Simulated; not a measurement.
# What PBE and HSE06 cost for LiSi47C48

The system is a supercell of composition LiSi47C48 with a charge of +1 per cell. A run at the HSE06 level (96 atoms, 1×1×1 shifted k mesh) finished in 5.4 min, on 8 threads of an Arm Neoverse V2, building on an earlier run. Every run below took under ten minutes.

Cell: 96 atoms, edges of 10.718, 10.718 and 10.129 Å, angles of 90°, 90° and 120°, 10.50 Å³ per atom. Single points with forces, computed with an electronic-structure code. Settings: no spin polarisation. Each one ran with 8 threads of an Arm Neoverse V2.

| Method | Basis | k mesh | Gap (eV) | Largest force (eV/Å) | Wall time | Notes |
| --- | --- | --- | --- | --- | --- | --- |
| PBE | PAW (an earlier set), 420 eV | 2×2×2 shifted | 0.03 | 0.285 | 42 s | started from an earlier run; also populations and analysis of states |
| r²SCAN | PAW (an earlier set), 500 eV | 1×1×1 shifted | 0.10 | 0.116 | 21 s |  |
| HSE06 | PAW (an earlier set), 420 eV | 1×1×1 shifted | – | 0.314 | 5.4 min | started from an earlier run; also populations and analysis of states |

No ratio to PBE is drawn for r²SCAN or HSE06, since the runs differ in settings. At one k point in this cell, the results of HSE06 may be off.

The HSE06 run was launched with `dft run input.yaml --threads 8 --pin off --max-ram 18841MiB --backend cpu --events-out ev --progress --plain --runs-dir out`.

Each time is the wall time of a single run on a host shared with other jobs, which makes it rough. The program was a development build of December 2026, and later builds may differ in speed. Gaps lie between the cell's highest filled and lowest empty level on the k mesh. The results hold for the settings shown, and need not be converged.
